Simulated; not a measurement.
The cost of calculations on C2H4BFINO

C2H4BFINO (SMILES COC1(F)NB1I) has 11 atoms, and is taken here as neutral and with spin multiplicity 1. A geometry optimisation at the B3LYP/def2-SVP level (130 basis functions) took 2.2 min, on 2 threads of an Intel Xeon Platinum 8259CL (Cascade Lake). Every run below took under five minutes.

Neighbour distances at the start include: B–I 2.22 Å, C–F 1.41 Å, C–O 1.41 to 1.47 Å, C–N 1.39 Å. Geometry optimisations, run with an electronic-structure code. Settings: def2-SVP (130 functions); core potential.

Method  Energy (hartree)  Dipole (D)  Wall time  Hardware
PBE-D4  −630.36871        1.06        31 s       2 threads, AMD EPYC 9R14 (Zen 4)
B3LYP   −630.83525        1.06        2.2 min    2 threads, Intel Xeon Platinum 8259CL (Cascade Lake)

No ratio is drawn from the two times, since the runs differ in hardware.

The B3LYP run was launched with:
    dft run input.yaml --threads 2 --pin off --max-ram 3072MiB --backend cpu --events-out ev --progress --plain --runs-dir out

Times are wall-clock times, each measured once on a host shared with other jobs, which makes it rough. The times of the program are those of a development build of December 2026. Unless noted, its times include a search for a lower state from other starts. The results hold for the settings shown, and need not be converged.
